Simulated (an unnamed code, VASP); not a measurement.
Timings for NdPdSb2: r²SCAN

The system is a crystal of composition NdPdSb2. A run at the r²SCAN+U level (8 atoms, 5×5×2 k mesh) finished in 3.6 min in the unnamed code, on 2 threads of an Intel Xeon at 2.5 GHz (Skylake/Cascade Lake).

Cell: 8 atoms, space group P4/nmm, edges of 4.440, 4.440 and 9.703 Å, angles of 90°, 23.91 Å³ per atom. Single point with forces, stress and populations, computed with VASP 6.6.1. Settings: plane waves to 520 eV with PAW (Nd, Pd, Sb); a 5×5×3 k mesh; spin-polarised; PBEsol+U (U = 5.1 eV on Nd). Result: no gap, pressure 11.8 GPa, largest force 6.267 eV/Å, net moment 0.59 μB.

The forces show that the atoms are well away from equilibrium.

The cell is the same as above. Single point with forces, stress and fields on a grid, computed with the unnamed code. Settings: plane waves to 500 eV with PAW; a 5×5×2 k mesh; no spin polarisation. r²SCAN+U (U = 2.6 eV on Nd) took 3.6 min on 2 threads of an Intel Xeon at 2.5 GHz (Skylake/Cascade Lake). Result: no gap, pressure 17.5 GPa, largest force 6.215 eV/Å.

The forces show that the atoms are well away from equilibrium.

The r²SCAN+U run was launched with:
    dft run input.yaml --threads 2 --pin off --max-ram 5120MiB --backend cpu --events-out ev --progress --plain --runs-dir out

Each time is the wall time of a single run on a shared host, where other jobs can slow it. The times of the unnamed code are those of a development build of December 2026. Some runs may not have reached the lowest state. Results belong to these settings; their convergence is not shown here.
